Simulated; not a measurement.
# GaAlBH3 at 2 levels of theory: results, times and hardware

GaAlBH3 (SMILES [BH]1[AlH2-][Ga+]1) has 6 atoms, and is taken here as neutral and with spin multiplicity 3, which need not be its ground state. A run at the r²SCAN-D4/def2-SVP level (79 basis functions) finished in 3.6 s, on 2 threads of an Intel Xeon at 2.5 GHz (Skylake/Cascade Lake).

Neighbour distances include: Ga–Al 2.96 Å, Ga–B 2.31 Å, Al–B 1.98 Å, Al–H 1.58 to 1.66 Å. Single points, run with an electronic-structure code. Settings: unrestricted. Each run used 2 threads of an Intel Xeon at 2.5 GHz (Skylake/Cascade Lake).
- r²SCAN-D4 (def2-SVP, 79 functions; no search from other starts): 3.6 s; energy −2193.44200 hartree
- HF (STO-3G, 35 functions): 7.8 s; energy −2166.00921 hartree

No ratio is drawn from the two times, since the runs differ in settings.

The r²SCAN-D4/def2-SVP run was launched with `dft run input.yaml --threads 2 --pin off --max-ram 4350MiB --events-out events.jsonl --progress --plain --runs-dir runs`.

Each time is the wall time of a single run on a host shared with other jobs, which makes it rough. The program was a development build of December 2026, and later builds may differ in speed. Unless noted, its times include a search for a lower state from other starts. The results hold for the settings shown, and need not be converged.
